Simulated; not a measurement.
# Timings for Ta24O59Cl: PBEsol and r²SCAN

The system is a supercell of composition Ta24O59Cl. A run at the r²SCAN level (84 atoms, 1×1×1 k mesh) finished in 14 s, on one NVIDIA H100 GPU and 4 threads of an AMD EPYC 7R13 (Zen 3). Every run below took under a minute.

Cell: 84 atoms, edges of 13.272, 13.272 and 10.709 Å, angles of 90°, 90° and 50.9°, 17.42 Å³ per atom. Single points with forces, computed with an electronic-structure code. Settings: a 1×1×1 k mesh; spin-polarised; total moment held. Hardware for each run: one NVIDIA H100 GPU and 4 threads of an AMD EPYC 7R13 (Zen 3).

| Method | Basis | Gap (eV) | Largest force (eV/Å) | Net moment (μB) | Wall time | Notes |
| --- | --- | --- | --- | --- | --- | --- |
| PBEsol | PAW (an earlier set), 420 eV | 0.10 | 0.017 | 1.00 | 5.9 s | started from an earlier run |
| r²SCAN | PAW (an earlier set), 500 eV | 0.18 | 0.192 | 1.00 | 14 s |  |

No cost ratio is given, since the runs differ in settings.

Each time is the wall time of a single run on a shared host, where other jobs can slow it. Other jobs may have used the GPU too. The program was a development build of December 2026, and later builds may differ in speed. With spin, its times can include a search for a lower state. Gaps lie between the cell's highest filled and lowest empty level on the k mesh. Results belong to these settings; their convergence is not shown here.
